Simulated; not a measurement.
# The cost of calculations on CH6AlNSi

CH6AlNSi has 10 atoms, and is taken here as neutral and with spin multiplicity 1. A run at the r²SCAN-D4/def2-SVP level (94 basis functions) finished in 2.8 s, on 2 threads of an Intel Xeon at 2.5 GHz (Skylake/Cascade Lake). Every run below took under ten seconds.

Neighbour distances include: Al–Si 2.56 Å, Si–N 1.63 Å, Al–N 2.05 Å, Al–C 1.99 Å. Single points, run with an electronic-structure code. Each one ran with 2 threads of an Intel Xeon at 2.5 GHz (Skylake/Cascade Lake).

| Method | Basis | Energy (hartree) | HOMO–LUMO gap (eV) | Wall time | Notes |
| --- | --- | --- | --- | --- | --- |
| r²SCAN-D4 | def2-SVP (94 functions) | −628.00797 | 3.11 | 2.8 s | no search from other starts |
| HF | STO-3G (34 functions) | −619.20429 | – | 0.41 s |  |

No cost ratio is given, since the runs differ in settings.

The r²SCAN-D4/def2-SVP run was launched with `dft run input.yaml --threads 2 --pin off --max-ram 4350MiB --events-out events.jsonl --progress --plain --runs-dir runs`.

Times are wall-clock times, each measured once on a shared host, where other jobs can slow it. The program was a development build of December 2026, and later builds may differ in speed. Unless noted, its times include a search for a lower state from other starts. The results hold for the settings shown, and need not be converged.
